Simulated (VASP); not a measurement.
# The cost of calculations on BiPO4

The system is a periodic cell of composition BiPO4. A run at the PBE0 level (48 atoms, 1×1×1 k mesh) took 7.5 min in VASP, on one NVIDIA H100 GPU and 1 MPI rank on an AMD EPYC 7R13 (Zen 3).

Cell: 48 atoms, edges of 10.037, 9.602 and 10.037 Å, angles of 122.5°, 88.4° and 122.5°, 13.33 Å³ per atom. Single point with forces and stress, run with VASP 6.6.1. Settings: plane waves to 520 eV with PAW (Bi_d, O, P); a 1×1×1 k mesh; no spin polarisation. PBE0 (PRECFOCK = Fast) took 7.5 min on one NVIDIA H100 GPU and 1 MPI rank on an AMD EPYC 7R13 (Zen 3). Result: gap 6.46 eV, pressure −2.3 GPa, largest force 0.761 eV/Å.

The forces show that the atoms are well away from equilibrium. The time of PBE0 includes a first step with PBE, which took 84 s.

Another cell: 48 atoms, space group Cmcm, edges of 10.037, 9.602 and 10.037 Å, angles of 122.5°, 88.4° and 122.5°, 13.33 Å³ per atom. Single point with forces and stress, computed with VASP 6.6.1. Settings: plane waves to 520 eV with PAW (Bi_d, O, P); a 1×1×1 k mesh; no spin polarisation. PBEsol took 10 min with 1 MPI rank on an Intel Xeon Platinum 8259CL (Cascade Lake). Result: gap 4.16 eV, pressure 0.1 GPa, largest force 0.094 eV/Å.

Each step of the PBE0 run was launched with `mpirun -np 1 vasp_gam > vasp.out`.

Times are wall-clock times, each measured once on a shared host, where other jobs can slow it. Other jobs may have used the GPU too. Gaps are read on the k mesh, which can miss the band edges. The 1×1×1 mesh is coarse, and a denser one would cost more. Results belong to these settings; their convergence is not shown here.
